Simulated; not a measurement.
# Timings for Ti3Al5: PBE, PBE0 and more

Ti3Al5 has 8 atoms, and is taken here with a charge of +1 and with spin multiplicity 5, which need not be its ground state. A run at the PBE0-D4/def2-TZVP level (320 basis functions) took 2.3 min, on 4 threads of an Arm Neoverse V1, building on an earlier run. Every run below took under five minutes.

Neighbour distances: Ti–Ti 2.51 to 2.66 Å, Ti–Al 2.62 to 3.26 Å, Al–Al 2.56 to 2.83 Å. Single points, computed with an electronic-structure code. Settings: unrestricted; no search from other starts. Each run used 4 threads of an Arm Neoverse V1.
- PBE-D4 (def2-TZVP, 320 functions; started from an earlier run): 34 s; energy −3759.06202 hartree
- r²SCAN-D4 (def2-TZVP, 320 functions; started from an earlier run): 3.5 min; energy −3760.11085 hartree
- HF (STO-3G, 99 functions): 12 s; energy −3713.90582 hartree
- LC-ωPBE (def2-TZVP, 320 functions; started from an earlier run): 3.1 min; energy −3759.18155 hartree
- PBE0-D4 (def2-TZVP, 320 functions; started from an earlier run): 2.3 min; energy −3759.13004 hartree

No ratio to PBE-D4/def2-TZVP is drawn for r²SCAN-D4/def2-TZVP, LC-ωPBE/def2-TZVP or PBE0-D4/def2-TZVP, because of a start from an earlier run. ⟨S²⟩ of the unrestricted determinant reaches 7.95, against 6.00 for a pure spin state.

The PBE0-D4/def2-TZVP run was launched with `dft run in.yaml --threads 4 --pin off --events-out ev --progress --plain --max-ram 6963MiB`.

Times are wall-clock times, each measured once on a shared host, where other jobs can slow it. The program was a development build of December 2026, and later builds may differ in speed. The results hold for the settings shown, and need not be converged.
